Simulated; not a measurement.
# Timings for NaLiI: PBE and PBE0

NaLiI has 3 atoms, and is taken here with a charge of +1 and with spin multiplicity 1. A run at the PBE0-D4/def2-TZVPD level (111 basis functions) took 3.6 s, on 1 thread of an Arm Neoverse V2. Every run below took under ten seconds.

Neighbour distances: Li–I 2.27 Å. No bond of normal length joins LiI and Na, which come within 3.82 Å. Single point with forces, run with an electronic-structure code. Settings: def2-TZVPD (111 functions); core potential. PBE0-D4 took 3.6 s on 1 thread of an Arm Neoverse V2. Result: energy −467.30536 hartree.

Another geometry was used too. Neighbour distances: Li–I 2.18 Å. No bond of normal length joins LiI and Na, which come within 4.04 Å. Single point with forces, computed with an electronic-structure code. Settings: def2-SVPD (65 functions); core potential. PBE-D4 took 1.8 s on 1 thread of an Arm Neoverse V1. Result: energy −467.18217 hartree.

The PBE0-D4/def2-TZVPD run was launched with `dft run input.yaml --threads 1 --pin off --max-ram 2560MiB --backend cpu --events-out ev --progress --plain --runs-dir out`.

Each time is the wall time of a single run on a host shared with other jobs, which makes it rough. The program was a development build of December 2026, and later builds may differ in speed. Unless noted, its times include a search for a lower state from other starts. The results hold for the settings shown, and need not be converged.
